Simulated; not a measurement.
C2H6CdClN at 11 levels of theory: results, times and hardware

C2H6CdClN (SMILES C[N](C)[Cd][Cl]) has 11 atoms, and is taken here as neutral and with spin multiplicity 1. A run at the CCSD(T)/def2-TZVPP level (275 basis functions) finished in 8.8 min, on 4 threads of an Arm Neoverse V2.

Neighbour distances: Cd–Cl 2.27 Å, Cd–N 2.01 Å, C–N 1.44 Å, C–H 1.09 to 1.10 Å. Single points, computed with an electronic-structure code. Settings: core potential. Each one ran with 4 threads of an Arm Neoverse V2.

Method      Basis                       Energy (hartree)  Correlation energy (hartree)  HOMO–LUMO gap (eV)  Dipole (D)  Wall time  Notes
BLYP-D4     def2-TZVPP (275 functions)  −762.54278        –                             2.63                –           2.4 s
revPBE-D4   def2-TZVPP (275 functions)  −762.58321        –                             2.73                –           2.4 s
B97M-V      def2-TZVPP (275 functions)  −762.50013        –                             3.04                –           11 s
r²SCAN-D4   def2-TZVPP (275 functions)  −762.58189        –                             3.10                2.60        6.0 s      also forces
HSE06-D4    def2-TZVPP (275 functions)  −762.30259        –                             3.98                –           3.9 s
PBE0-D4     def2-TZVPP (275 functions)  −762.31951        –                             4.74                –           3.6 s
r²SCAN0-D4  def2-TZVPP (275 functions)  −762.52626        –                             5.03                –           6.5 s
B2PLYP      def2-TZVPP (275 functions)  −762.30120        –                             –                   –           7.0 s      8 frozen orbitals
MP2         def2-QZVPP (509 functions)  −761.76275        −1.61117                      –                   –           24 s       8 frozen orbitals
RPA@PBE     def2-TZVPP (275 functions)  −762.24760        −2.18763                      –                   –           7.0 s      8 frozen orbitals
CCSD(T)     def2-TZVPP (275 functions)  −761.66042        −1.53212                      –                   –           8.8 min    8 frozen orbitals

With matching settings and hardware, B2PLYP/def2-TZVPP took about 2.9 times as long as BLYP-D4/def2-TZVPP, RPA@PBE/def2-TZVPP about 2.9 times and CCSD(T)/def2-TZVPP about 220 times. No ratio to BLYP-D4/def2-TZVPP is drawn for r²SCAN-D4/def2-TZVPP or MP2/def2-QZVPP, since the runs differ in settings.

The CCSD(T)/def2-TZVPP run was launched with:
    dft run in.yaml --threads 4 --pin off --events-out ev --progress --plain --max-ram 11315MiB

Times are wall-clock times, each measured once on a shared host, where other jobs can slow it. The program was a development build of December 2026, and later builds may differ in speed. Unless noted, its times include a search for a lower state from other starts. Results belong to these settings; their convergence is not shown here.
